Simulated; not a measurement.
# What r²SCAN50 and B2PLYP cost for C2H4AlNZn

C2H4AlNZn (SMILES [CH3][Al]1[N]=[CH][Zn]1) has 9 atoms, and is taken here as neutral and with spin multiplicity 3, which need not be its ground state. A run at the B2PLYP/cc-pVTZ-DK level (248 basis functions) finished in 59 s, on 4 threads of an Arm Neoverse V2. Every run below took under a minute.

Neighbour distances include: Zn–Al 2.54 Å, Zn–C 2.10 Å, Al–N 1.89 Å, Al–C 1.95 Å. Single points, computed with an electronic-structure code. Settings: unrestricted. Each one ran with 4 threads of an Arm Neoverse V2.
- r²SCAN50 (def2-mTZVPP, 137 functions): 37 s; energy −2154.89456 hartree
- B2PLYP (cc-pVTZ-DK, 248 functions; 13 frozen orbitals): 59 s; energy −2171.76212 hartree

No ratio is drawn from the two times, since the runs differ in settings.

The B2PLYP/cc-pVTZ-DK run was launched with `dft run in.yaml --threads 4 --pin off --events-out ev --progress --plain --max-ram 10444MiB`.

Each time is the wall time of a single run on a host shared with other jobs, which makes it rough. The program was a development build of December 2026, and later builds may differ in speed. Unless noted, its times include a search for a lower state from other starts. The results hold for the settings shown, and need not be converged.
